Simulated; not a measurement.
# What r²SCAN and CCSD(T) cost for AlSnSiPH2

AlSnSiPH2 has 6 atoms, and is taken here as neutral and with spin multiplicity 1. A run at the CCSD(T)/def2-SVP level (90 basis functions) took 8.7 s, on 1 thread of an Intel Xeon at 2.7 GHz. Every run below took under a minute.

Neighbour distances include: Sn–Si 2.53 Å, Al–Sn 2.68 Å, Si–P 2.15 Å, Al–P 2.30 Å. Single points, computed with an electronic-structure code. Settings: core potential. Each one ran with 1 thread of an Intel Xeon at 2.7 GHz.

| Method | Basis | Energy (hartree) | Correlation energy (hartree) | Wall time | Notes |
| --- | --- | --- | --- | --- | --- |
| MP2 | def2-TZVPP (204 functions) | −1086.77631 | −0.65257 | 12 s | 19 frozen orbitals |
| CCSD(T) | def2-SVP (90 functions) | −1086.23925 | −0.42576 | 8.7 s | 19 frozen orbitals |

No ratio is drawn from the two times, since the runs differ in settings.

Another geometry was used too. Neighbour distances include: Sn–Si 2.52 Å, Al–Sn 2.60 Å, Si–P 2.17 Å, Al–P 2.33 Å. Single point, computed with an electronic-structure code. Settings: def2-SVP (90 functions); no search from other starts; core potential. r²SCAN-D4 took 2.8 s on 1 thread of an Intel Xeon at 2.7 GHz. Result: energy −1088.51481 hartree, HOMO–LUMO gap 1.90 eV.

The CCSD(T)/def2-SVP run was launched with `dft run input.yaml --threads 1 --pin off --max-ram 2610MiB --events-out events.jsonl --progress --plain --runs-dir runs`.

Times are wall-clock times, each measured once on a host shared with other jobs, which makes it rough. The program was a development build of December 2026, and later builds may differ in speed. Unless noted, its times include a search for a lower state from other starts. The results hold for the settings shown, and need not be converged.
